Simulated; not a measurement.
# Si2NH2Cl2 at 2 levels of theory: results, times and hardware

Si2NH2Cl2 (SMILES Cl[SiH]N=[SiH]Cl) has 7 atoms, and is taken here as neutral and with spin multiplicity 2. A run at the r²SCAN-D4/def2-SVP level (96 basis functions) finished in 4.5 s, on 2 threads of an Arm Neoverse V2.

Neighbour distances: Si–Cl 2.01 to 2.04 Å, Si–N 1.63 to 1.68 Å, Si–H 1.44 to 1.45 Å. Single points, run with an electronic-structure code. Settings: unrestricted. Hardware for each run: 2 threads of an Arm Neoverse V2.

| Method | Basis | Energy (hartree) | Wall time | Notes |
| --- | --- | --- | --- | --- |
| r²SCAN-D4 | def2-SVP (96 functions) | −1554.74826 | 4.5 s | no search from other starts |
| HF | STO-3G (43 functions) | −1535.30286 | 0.66 s |  |

No ratio is drawn from the two times, since the runs differ in settings. ⟨S²⟩ of the unrestricted determinant reaches 1.20, against 0.75 for a pure spin state.

The r²SCAN-D4/def2-SVP run was launched with `dft run input.yaml --threads 2 --pin off --max-ram 4350MiB --events-out events.jsonl --progress --plain --runs-dir runs`.

Times are wall-clock times, each measured once on a host shared with other jobs, which makes it rough. The program was a development build of December 2026, and later builds may differ in speed. Unless noted, its times include a search for a lower state from other starts. The results hold for the settings shown, and need not be converged.
